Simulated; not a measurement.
# How long does B3LYP take for C5?

C5 (SMILES C1=C=C=C=C=1) has 5 atoms, and is taken here as neutral and with spin multiplicity 1. A geometry optimisation at the B3LYP/cc-pVTZ level (150 basis functions) finished in 34 s, on 4 threads of an Arm Neoverse V2.

Neighbour distances at the start: C–C 1.29 to 1.31 Å. Geometry optimisations, run with an electronic-structure code. Settings: cc-pVTZ (150 functions). Each one ran with 4 threads of an Arm Neoverse V2.
- PBE: 22 s; energy −189.93543 hartree, dipole 0.63 D
- B3LYP: 34 s; energy −190.27115 hartree, dipole 0.00 D
- ωB97X-V: 91 s; energy −190.08648 hartree, dipole 0.54 D

No ratio to PBE is drawn for B3LYP or ωB97X-V, because of possibly different numbers of steps.

The B3LYP run was launched with `dft run input.yaml --threads 4 --pin off --max-ram 6144MiB --backend cpu --events-out ev --progress --plain --runs-dir out`.

Each time is the wall time of a single run on a host shared with other jobs, which makes it rough. The program was a development build of December 2026, and later builds may differ in speed. Unless noted, its times include a search for a lower state from other starts. The results hold for the settings shown, and need not be converged.
